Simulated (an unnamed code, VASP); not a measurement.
How long does HSE06 take for AgTlS2?

The system is a crystal of composition AgTlS2. A run at the HSE06 level (4 atoms, 4×4×4 k mesh) needed 1.9 h in VASP, with 1 MPI rank on an AMD EPYC (Zen 5).

Cell: 4 atoms, space group R3m, edges of 7.201 Å, angles of 33.9°, 25.87 Å³ per atom. Single points with forces and stress, computed with VASP 6.6.1. Settings: no spin polarisation. Each run used 1 MPI rank on an AMD EPYC (Zen 5).

Method  Basis                      k mesh  Gap (eV)  Pressure (GPa)  Largest force (eV/Å)  Wall time
PBE     PAW (Ag, S, Tl_d), 500 eV  8×8×8   none      1.5             0.144                 6.0 min
r²SCAN  PAW (Ag, S, Tl_d), 550 eV  6×6×6   none      −0.1            0.014                 13 min
HSE06   PAW (Ag, S, Tl_d), 400 eV  4×4×4   none      −0.3            0.424                 1.9 h

No ratio to PBE is drawn for r²SCAN or HSE06, since the runs differ in settings. The times of r²SCAN and HSE06 include a first step with PBE, which took 2.8 min and 42 s.

Starting cell: 4 atoms, space group R3m, edges of 7.274 Å, angles of 33.9°, 26.62 Å³ per atom. Relaxations of cell and atoms, computed with the unnamed code. Settings: a 6×6×6 k mesh; no spin polarisation. Each run used 2 threads of an Arm Neoverse V1.

Method  Basis        Relaxed volume (Å³/atom)  Gap (eV)
PBEsol  PAW, 420 eV  24.99                     none
r²SCAN  PAW, 500 eV  25.87                     none

Starting cell: 4 atoms, space group R3m, edges of 7.201 Å, angles of 33.9°, 25.87 Å³ per atom. Relaxation of cell and atoms, computed with the unnamed code. Further output: fields on a grid. Settings: plane waves to 420 eV with PAW; a 4×4×4 k mesh; no spin polarisation. HSE06 result: relaxed volume 26.04 Å³/atom, no gap.

Each step of the HSE06 (VASP) run was launched with:
    mpirun -np 1 vasp_std > vasp.out

Each time is the wall time of a single run on a host shared with other jobs, which makes it rough. Results belong to these settings; their convergence is not shown here.
